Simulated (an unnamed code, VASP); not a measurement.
# HfTlI5: results and run times by method

The system is a crystal of composition HfTlI5. A relaxation of cell and atoms at the r²SCAN+rVV10 level (7 atoms, 6×6×6 k mesh) took 2.8 min in the unnamed code, on 4 threads of an Arm Neoverse V2.

Starting cell: 7 atoms, space group Immm, edges of 8.294 Å, angles of 139.7°, 109.6° and 84.3°, 47.97 Å³ per atom. Relaxation of cell and atoms, run with the unnamed code. Settings: plane waves to 500 eV with PAW; a 6×6×6 k mesh; no spin polarisation. r²SCAN+rVV10 took 2.8 min on 4 threads of an Arm Neoverse V2. Result: relaxed volume 48.54 Å³/atom, gap 1.53 eV.

The cell is the same as at the start above. Single point with forces and stress, run with VASP 6.6.1. Settings: plane waves to 500 eV with PAW (Hf_pv, I, Tl_d); a 4×4×4 k mesh; no spin polarisation; PBEsol. Result: gap 1.12 eV, pressure −0.1 GPa, largest force 0.032 eV/Å.

The r²SCAN+rVV10 run was launched with `dft run input.yaml --threads 4 --pin off --max-ram 4608MiB --backend cpu --events-out ev --progress --plain --runs-dir out`.

Times are wall-clock times, each measured once on a shared host, where other jobs can slow it. The unnamed code was a development build of December 2026, and later builds may differ in speed. Gaps are read on the k mesh, which can miss the band edges. Results belong to these settings; their convergence is not shown here.
